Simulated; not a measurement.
Timings for WHOCl3F2: LDA, CCSD(T) and more

WHOCl3F2 (SMILES [OH][W]([F])([F])([Cl])([Cl])[Cl]) has 8 atoms, and is taken here as neutral and with spin multiplicity 1. A run at the CCSD(T)/def2-SVP level (133 basis functions) needed 22 s, on 4 threads of an Intel Xeon Platinum 8488C (Sapphire Rapids). Every run below took under a minute.

Neighbour distances: W–Cl 2.27 to 2.33 Å, W–F 1.85 Å, W–O 1.85 Å, O–H 0.96 Å. Single points, computed with an electronic-structure code. Settings: core potential. Each run used 4 threads of an Intel Xeon Platinum 8488C (Sapphire Rapids).

Method     Basis                       Energy (hartree)  Correlation energy (hartree)  HOMO–LUMO gap (eV)  Dipole (D)  Wall time  Notes
LDA        def2-TZVPP (289 functions)  −1717.32631       –                             2.39                –           2.1 s
revPBE-D4  def2-TZVPP (289 functions)  −1723.40881       –                             2.44                –           3.0 s
B97M-V     def2-TZVPP (289 functions)  −1723.20670       –                             2.81                –           11 s
r²SCAN-D4  def2-TZVPP (289 functions)  −1723.50185       –                             2.71                2.16        6.0 s      also forces
HF         def2-TZVPD (310 functions)  −1719.56616       –                             –                   –           5.5 s
BHLYP-D4   def2-TZVPP (289 functions)  −1723.38361       –                             6.21                –           5.5 s
HSE06-D4   def2-TZVPP (289 functions)  −1722.88108       –                             3.53                –           6.0 s
PBE0-D4    def2-TZVPP (289 functions)  −1722.91582       –                             4.29                –           5.5 s
B2PLYP     def2-TZVPP (289 functions)  −1722.98718       –                             –                   –           9.5 s      18 frozen orbitals
MP2        def2-TZVPP (289 functions)  −1721.40977       −1.83496                      –                   –           7.0 s      18 frozen orbitals
RPA@PBE    def2-TZVPP (289 functions)  −1722.18512       −2.74882                      –                   –           13 s       18 frozen orbitals
CCSD(T)    def2-SVP (133 functions)    −1720.10409       −1.39834                      –                   –           22 s       18 frozen orbitals

At the same numerical settings on the same kind of machine, B2PLYP/def2-TZVPP took about 4.5 times as long as LDA/def2-TZVPP, MP2/def2-TZVPP about 3.3 times and RPA@PBE/def2-TZVPP about 5.9 times. No ratio to LDA/def2-TZVPP is drawn for r²SCAN-D4/def2-TZVPP or CCSD(T)/def2-SVP, since the runs differ in settings.

The CCSD(T)/def2-SVP run was launched with:
    dft run in.yaml --threads 4 --pin off --events-out ev --progress --plain --max-ram 11315MiB

Times are wall-clock times, each measured once on a host shared with other jobs, which makes it rough. The program was a development build of December 2026, and later builds may differ in speed. Unless noted, its times include a search for a lower state from other starts. The results hold for the settings shown, and need not be converged.
